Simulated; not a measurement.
# The cost of calculations on CBr4

CBr4 (SMILES Br[Br+][C-](Br)Br) has 5 atoms, and is taken here as neutral and with spin multiplicity 1. A run at the CCSD(T)/def2-SVP level (142 basis functions) finished in 37 s, on 2 threads of an Arm Neoverse V2.

Neighbour distances: Br–Br 2.65 Å, C–Br 1.82 to 1.87 Å. Single points, computed with an electronic-structure code. Hardware for each run: 2 threads of an Arm Neoverse V2.

| Method | Basis | Energy (hartree) | Correlation energy (hartree) | HOMO–LUMO gap (eV) | Dipole (D) | Wall time | Notes |
| --- | --- | --- | --- | --- | --- | --- | --- |
| PBE0 | def2-SVPD (184 functions) | −10332.13892 | – | 2.94 | 5.19 | 11 s | also forces |
| MP2 | def2-TZVPP (223 functions) | −10328.70920 | −1.30956 | – | – | 34 s | 37 frozen orbitals |
| CCSD(T) | def2-SVP (142 functions) | −10327.21440 | −1.13112 | – | – | 37 s | 37 frozen orbitals |

No ratio to PBE0/def2-SVPD is drawn for MP2/def2-TZVPP or CCSD(T)/def2-SVP, since the runs differ in settings.

Another geometry was used too. Neighbour distances: Br–Br 2.67 Å, C–Br 1.83 to 1.88 Å. Single point, run with an electronic-structure code. Settings: def2-SVP (142 functions); no search from other starts. r²SCAN-D4 took 4.8 s on 2 threads of an Arm Neoverse V2. Result: energy −10333.31785 hartree.

The CCSD(T)/def2-SVP run was launched with `dft run input.yaml --threads 2 --pin off --max-ram 4350MiB --events-out events.jsonl --progress --plain --runs-dir runs`.

Times are wall-clock times, each measured once on a shared host, where other jobs can slow it. The program was a development build of December 2026, and later builds may differ in speed. Unless noted, its times include a search for a lower state from other starts. The results hold for the settings shown, and need not be converged.
